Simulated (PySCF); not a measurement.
# How long does PBE0 take for C2H3F2O?

C2H3F2O (SMILES OC[C](F)F) has 8 atoms, and is taken here as neutral and with spin multiplicity 2. A run at the PBE0-D3(BJ)/def2-TZVP level (173 basis functions) finished in 8.9 s in PySCF, on 1 thread of an Arm Neoverse V1. Every run below took under a minute.

Neighbour distances include: C–F 1.32 Å, C–O 1.39 Å, C–C 1.50 Å, O–H 0.96 Å. Single points, computed with PySCF 2.14.0 (with in-house routines). Settings: def2-TZVP (173 functions); unrestricted; density fitting. Each run used 1 thread of an Arm Neoverse V1.

| Method | Energy (hartree) | Dipole (D) | Wall time |
| --- | --- | --- | --- |
| BP86-D3(BJ) | −353.00996 | 1.42 | 13 s |
| CAM-B3LYP-D3(BJ) | −352.90115 | 1.63 | 12 s |
| PBE0-D3(BJ) | −352.64908 | 1.58 | 8.9 s |

On like hardware and at like settings, CAM-B3LYP-D3(BJ) took about as long as BP86-D3(BJ). No ratio to BP86-D3(BJ) is drawn for PBE0-D3(BJ), because of possibly different loads on the hosts.

Each time is the wall time of a single run on a shared host, where other jobs can slow it. The results hold for the settings shown, and need not be converged.
